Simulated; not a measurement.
How long does r²SCAN take for MoBr2?

The system is a crystal of composition MoBr2. A run at the r²SCAN level (6 atoms, 4×4×8 k mesh) took 82 s, on 1 thread of an Intel Xeon at 2.7 GHz. Every run below took under five minutes.

Starting cell: 6 atoms, space group P4_2/mnm, edges of 6.685, 6.685 and 4.266 Å, angles of 90°, 31.78 Å³ per atom. Relaxation of cell and atoms, computed with an electronic-structure code. Further output: populations. Settings: plane waves to 420 eV with PAW; a 3×3×4 k mesh; spin-polarised. PBE took 54 s on 1 thread of an Intel Xeon at 2.7 GHz. Result: relaxed volume 28.36 Å³/atom, no gap, net moment 6.99 μB.

Another cell: 6 atoms, space group P4_2/mnm, edges of 7.440, 7.440 and 3.838 Å, angles of 90°, 35.41 Å³ per atom. Single point with forces, stress and populations, run with an electronic-structure code. Settings: plane waves to 500 eV with PAW; a 4×4×8 k mesh; spin-polarised. r²SCAN took 82 s on 1 thread of an Intel Xeon at 2.7 GHz. Result: gap 1.50 eV, pressure −0.2 GPa, largest force 0.058 eV/Å, net moment 8.00 μB.

The r²SCAN run was launched with:
    dft run input.yaml --threads 1 --pin off --max-ram 2560MiB --backend cpu --events-out ev --progress --plain --runs-dir out

Each time is the wall time of a single run on a host shared with other jobs, which makes it rough. The program was a development build of December 2026, and later builds may differ in speed. With spin, its times can include a search for a lower state. Gaps are read on the k mesh, which can miss the band edges. Some runs may not have reached the lowest state. Results belong to these settings; their convergence is not shown here.
